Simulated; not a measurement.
# The cost of calculations on C2H8O2Si2

C2H8O2Si2 (SMILES C=CO[SiH2]O[SiH3]) has 14 atoms, and is taken here as neutral and with spin multiplicity 1. A run at the CCSD(T)/def2-SVP level (132 basis functions) took 14 s, on 4 threads of an Arm Neoverse V1. Every run below took under a minute.

Neighbour distances include: Si–O 1.65 to 1.67 Å, C–O 1.36 Å, C–C 1.33 Å, Si–H 1.48 to 1.49 Å. Single points, computed with an electronic-structure code. Each one ran with 4 threads of an Arm Neoverse V1.

| Method | Basis | Energy (hartree) | Correlation energy (hartree) | Wall time | Notes |
| --- | --- | --- | --- | --- | --- |
| MP2 | def2-TZVPP (320 functions) | −809.25624 | −1.03565 | 6.3 s | 14 frozen orbitals |
| CCSD(T) | def2-SVP (132 functions) | −808.63698 | −0.91168 | 14 s | 14 frozen orbitals |

No ratio is drawn from the two times, since the runs differ in settings.

Another geometry was used too. Neighbour distances include: Si–O 1.61 to 1.62 Å, C–O 1.34 Å, C–C 1.32 Å, Si–H 1.46 Å. Single point, computed with an electronic-structure code. Settings: def2-SVP (132 functions); no search from other starts. r²SCAN-D4 took 1.6 s on 4 threads of an Arm Neoverse V1. Result: energy −809.99322 hartree.

The CCSD(T)/def2-SVP run was launched with `dft run input.yaml --threads 4 --pin off --max-ram 7830MiB --events-out events.jsonl --progress --plain --runs-dir runs`.

Times are wall-clock times, each measured once on a host shared with other jobs, which makes it rough. The program was a development build of December 2026, and later builds may differ in speed. Unless noted, its times include a search for a lower state from other starts. Results belong to these settings; their convergence is not shown here.
